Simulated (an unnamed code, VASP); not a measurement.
# PbTe: results and run times by method

The system is a crystal of composition PbTe. A run at the G₀W₀@PBE level (2 atoms, 4×4×4 k mesh) finished in 34 s in the unnamed code, on one NVIDIA H100 GPU and 2 threads of an AMD EPYC 7R13 (Zen 3).

Cell: 2 atoms, space group R3m, edges of 4.624 Å, angles of 60°, 34.92 Å³ per atom. Single points, computed with the unnamed code. Settings: no spin polarisation.

| Method | Basis | k mesh | Gap (eV) | Pressure (GPa) | Largest force (eV/Å) | Wall time | Hardware | Notes |
| --- | --- | --- | --- | --- | --- | --- | --- | --- |
| PBE | PAW, 420 eV | 8×8×8 | 0.81 | 0.6 | 0.015 | 5.6 s | 2 threads, AMD EPYC 7R13 (Zen 3) | also forces, stress, bands on a path and fields on a grid |
| r²SCAN | PAW, 500 eV | 8×8×8 | 1.10 | 0.0 | 0.004 | 9.8 s | 2 threads, AMD EPYC 7R13 (Zen 3) | also forces, stress and bands on a path |
| HSE06 | PAW, 420 eV | 6×6×6 | 1.21 | −0.3 | 0.005 | 41 s | 1 × NVIDIA H100 + 2 threads, AMD EPYC 7R13 (Zen 3) | also forces, stress and bands on a path |
| PBE0 | PAW, 420 eV | 6×6×6 | 1.75 | −0.3 | 0.010 | 2.0 min | 1 × NVIDIA H100 + 2 threads, AMD EPYC 7R13 (Zen 3) | also forces, stress and bands on a path |
| G₀W₀@PBE | PAW, 420 eV | 4×4×4 | 1.03 | – | – | 34 s | 1 × NVIDIA H100 + 2 threads, AMD EPYC 7R13 (Zen 3) | 208 empty bands; screening to 120 eV; contour deformation |

No ratio to PBE is drawn for the higher levels, since the runs differ in hardware or settings. The 1.03 eV of G₀W₀@PBE is a quasiparticle gap; its starting point has 0.81 eV.

Starting cell: 2 atoms, space group R3m, edges of 4.648 Å, angles of 60°, 35.50 Å³ per atom. Relaxations of cell and atoms, computed with VASP 6.6.1. Settings: plane waves to 600 eV with PAW (Pb_d, Te); a 6×6×6 k mesh; no spin polarisation. Hardware for each run: 1 MPI rank on an Intel Xeon Platinum 8259CL (Cascade Lake).

| Method | Relaxed volume (Å³/atom) | Gap (eV) |
| --- | --- | --- |
| PBEsol | 33.46 | 0.65 |
| r²SCAN | 34.93 | 1.10 |

The cell relaxes to 34.93 Å³ per atom with r²SCAN, against 33.46 with PBEsol.

Each step of the r²SCAN (VASP) run was launched with `mpirun -np 1 vasp_std > vasp.out`.

Each time is the wall time of a single run on a host shared with other jobs, which makes it rough. Other jobs may have used the GPU too. The unnamed code was a development build of December 2026, and later builds may differ in speed. Gaps are read on the k mesh, which can miss the band edges. The results hold for the settings shown, and need not be converged.
